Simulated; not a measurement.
# CF2InN at 10 levels of theory: results, times and hardware

CF2InN has 5 atoms, and is taken here with a charge of +1 and with spin multiplicity 2. A run at the RPA@PBE/def2-SVP level (82 basis functions) finished in 15 s, on 1 thread of an Arm Neoverse V2. Every run below took under a minute.

Neighbour distances: In–F 1.89 Å, In–C 2.39 Å, C–N 1.21 Å. Single points, run with an electronic-structure code. Settings: def2-SVP (82 functions); unrestricted; core potential. Hardware for each run: 1 thread of an Arm Neoverse V2.

| Method | Energy (hartree) | Correlation energy (hartree) | Wall time | Notes |
| --- | --- | --- | --- | --- |
| PBE | −481.72989 | – | 8.4 s |  |
| SVWN5 | −479.64286 | – | 4.2 s |  |
| r²SCAN | −481.94352 | – | 31 s |  |
| HF | −479.78356 | – | 7.8 s |  |
| B3LYP | −482.06703 | – | 11 s |  |
| PBE0-D4 | −481.70399 | – | 12 s |  |
| ωB97M-V | −481.87924 | – | 43 s |  |
| B2PLYP | −481.50428 | – | 17 s | 8 frozen orbitals |
| MP2 | −480.45997 | −0.67641 | 9.0 s | 8 frozen orbitals |
| RPA@PBE | −480.77994 | −1.14997 | 15 s | 8 frozen orbitals |

No ratio to PBE is drawn for the higher levels, because of searches for a lower state.

The RPA@PBE run was launched with `dft run molecule.yaml --threads 1 --pin off --max-ram 3480MiB --events-out events.jsonl --progress --plain --runs-dir runs`.

Each time is the wall time of a single run on a shared host, where other jobs can slow it. The times of the program are those of a development build of December 2026. Unless noted, its times include a search for a lower state from other starts. The results hold for the settings shown, and need not be converged.
